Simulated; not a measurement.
What PBE and CCSD(T) cost for SbH4F

SbH4F (SMILES F.[SbH3]) has 6 atoms, and is taken here as neutral and with spin multiplicity 1. A run at the CCSD(T)/def2-TZVPPD level (164 basis functions) took 29 s, on 2 threads of an Intel Xeon Platinum 8375C (Ice Lake). Every run below took under a minute.

Neighbour distances: Sb–H 1.71 to 1.72 Å, F–H 0.93 Å. No bond of normal length joins HF and SbH3, which come within 1.88 Å. Single points, computed with an electronic-structure code. Settings: core potential. Each one ran with 2 threads of an Intel Xeon Platinum 8375C (Ice Lake).

Method     Basis                        Energy (hartree)  Correlation energy (hartree)  HOMO–LUMO gap (eV)  Wall time  Notes
BLYP-D4    def2-TZVPPD (164 functions)  −342.46601        –                             –                   1.6 s
PBE-D4     def2-TZVPPD (164 functions)  −342.41906        –                             –                   1.3 s
B97M-V     def2-TZVPPD (164 functions)  −342.48733        –                             –                   4.1 s
r²SCAN-D4  def2-TZVPPD (164 functions)  −342.57306        –                             –                   2.7 s
B3LYP-D4   def2-TZVPPD (164 functions)  −342.62028        –                             –                   1.9 s
HSE06-D4   def2-TZVPPD (164 functions)  −342.42545        –                             –                   2.0 s
PBE0-D4    def2-TZVPPD (164 functions)  −342.43208        –                             7.26                1.9 s
B2PLYP     def2-TZVPPD (164 functions)  −342.25783        –                             –                   3.5 s      5 frozen orbitals
MP2        def2-QZVPPD (286 functions)  −341.96139        −0.90904                      –                   7.5 s      5 frozen orbitals
CCSD(T)    def2-TZVPPD (164 functions)  −341.72266        −0.67630                      –                   29 s       5 frozen orbitals

On like hardware and at like settings, PBE0-D4/def2-TZVPPD took about 1.5 times as long as PBE-D4/def2-TZVPPD, B2PLYP/def2-TZVPPD about 2.7 times and CCSD(T)/def2-TZVPPD about 22 times. No ratio to PBE-D4/def2-TZVPPD is drawn for MP2/def2-QZVPPD, since the runs differ in settings.

The CCSD(T)/def2-TZVPPD run was launched with:
    dft run in.yaml --threads 2 --pin off --events-out ev --progress --plain --max-ram 5222MiB

Times are wall-clock times, each measured once on a host shared with other jobs, which makes it rough. The times of the program are those of a development build of December 2026. Unless noted, its times include a search for a lower state from other starts. The results hold for the settings shown, and need not be converged.
